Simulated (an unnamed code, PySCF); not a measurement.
# What CCSD(T) cost for C3H9ClOSi

C3H9ClOSi (SMILES CC[SiH](Cl)OC) has 15 atoms, and is taken here as neutral and with spin multiplicity 1. A run at the CCSD(T)/def2-SVP level (137 basis functions) needed 21 s in the unnamed code, on 4 threads of an Arm Neoverse V1.

Neighbour distances include: Si–Cl 2.03 Å, Si–O 1.62 Å, Si–C 1.89 Å, C–O 1.40 Å. NMR calculations, run with PySCF 2.14.0 (with in-house routines). Settings: pcSseg-1 (161 functions); density fitting. Hardware for each run: 1 thread of an Intel Xeon Platinum 8375C (Ice Lake).
- OPBE: mean C shielding 161.4 ppm, mean H shielding 29.18 ppm, HOMO–LUMO gap 7.18 eV
- PBE0 (also field gradients and fields on a grid): mean C shielding 161.2 ppm, mean H shielding 29.28 ppm, HOMO–LUMO gap 9.31 eV

Another geometry was used too. Neighbour distances include: Si–Cl 2.10 Å, Si–O 1.67 Å, Si–C 1.87 Å, C–O 1.42 Å. Single points, computed with the unnamed code. Hardware for each run: 4 threads of an Arm Neoverse V1.
- MP2 (def2-TZVPP, 334 functions; 14 frozen orbitals): 8.7 s; energy −943.42045 hartree, correlation energy −1.07544 hartree
- CCSD(T) (def2-SVP, 137 functions; 14 frozen orbitals): 21 s; energy −942.79691 hartree, correlation energy −0.94005 hartree

No ratio is drawn from the two times, since the runs differ in settings.

Neighbour distances include: Si–Cl 2.03 Å, Si–O 1.62 Å, Si–C 1.89 Å, C–O 1.40 Å. Single point, computed with the unnamed code. Settings: def2-SVP (137 functions); no search from other starts. r²SCAN-D4 took 2.1 s on 4 threads of an Arm Neoverse V1. Result: energy −944.19470 hartree.

The CCSD(T)/def2-SVP run was launched with `dft run input.yaml --threads 4 --pin off --max-ram 7830MiB --events-out events.jsonl --progress --plain --runs-dir runs`.

Times are wall-clock times, each measured once on a shared host, where other jobs can slow it. The times of the unnamed code are those of a development build of December 2026. Unless noted, its times include a search for a lower state from other starts. Results belong to these settings; their convergence is not shown here.
